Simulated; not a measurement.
GeSiH5OF: results and run times by method

GeSiH5OF (SMILES [OH][GeH2][SiH2]F) has 9 atoms, and is taken here as neutral and with spin multiplicity 1. A run at the CCSD(T)/def2-SVP level (103 basis functions) finished in 7.5 s, on 2 threads of an Intel Xeon 6975P-C (Granite Rapids). Every run below took under ten seconds.

Neighbour distances include: Ge–Si 2.38 Å, Ge–O 1.79 Å, Si–F 1.63 Å, Ge–H 1.54 to 1.55 Å. Single points, computed with an electronic-structure code. Hardware for each run: 2 threads of an Intel Xeon 6975P-C (Granite Rapids).

Method   Basis                       Energy (hartree)  Correlation energy (hartree)  Wall time  Notes
MP2      def2-TZVPP (222 functions)  −2542.56015       −0.87488                      4.2 s      16 frozen orbitals
CCSD(T)  def2-SVP (103 functions)    −2541.83115       −0.74911                      7.5 s      16 frozen orbitals

No cost ratio is given, since the runs differ in settings.

Another geometry was used too. Neighbour distances include: Ge–Si 2.33 Å, Ge–O 1.76 Å, Si–F 1.61 Å, Ge–H 1.53 Å. Single point, computed with an electronic-structure code. Settings: def2-SVP (103 functions); no search from other starts. r²SCAN-D4 took 1.5 s on 2 threads of an Intel Xeon 6975P-C (Granite Rapids). Result: energy −2544.02108 hartree, HOMO–LUMO gap 5.78 eV.

The CCSD(T)/def2-SVP run was launched with:
    dft run input.yaml --threads 2 --pin off --max-ram 5220MiB --events-out events.jsonl --progress --plain --runs-dir runs

Times are wall-clock times, each measured once on a shared host, where other jobs can slow it. The program was a development build of December 2026, and later builds may differ in speed. Unless noted, its times include a search for a lower state from other starts. The results hold for the settings shown, and need not be converged.
